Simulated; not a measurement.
# C5H3Cl2N: results and run times by method

C5H3Cl2N (SMILES CC(Cl)(Cl)C#CC#N) has 11 atoms, and is taken here as neutral and with spin multiplicity 1. A run at the r²SCAN-D4/def2-SVP level (135 basis functions) finished in 1.6 s, on 4 threads of an Arm Neoverse V2. Every run below took under ten seconds.

Neighbour distances: C–Cl 1.81 Å, C–N 1.15 Å, C–C 1.21 to 1.52 Å, C–H 1.09 Å. Single points, run with an electronic-structure code. Each run used 4 threads of an Arm Neoverse V2.

| Method | Basis | Energy (hartree) | Wall time | Notes |
| --- | --- | --- | --- | --- |
| r²SCAN-D4 | def2-SVP (135 functions) | −1166.72172 | 1.6 s | no search from other starts |
| HF | STO-3G (51 functions) | −1151.55958 | 0.16 s |  |

No ratio is drawn from the two times, since the runs differ in settings.

The r²SCAN-D4/def2-SVP run was launched with `dft run input.yaml --threads 4 --pin off --max-ram 7830MiB --events-out events.jsonl --progress --plain --runs-dir runs`.

Times are wall-clock times, each measured once on a shared host, where other jobs can slow it. The times of the program are those of a development build of December 2026. Unless noted, its times include a search for a lower state from other starts. The results hold for the settings shown, and need not be converged.
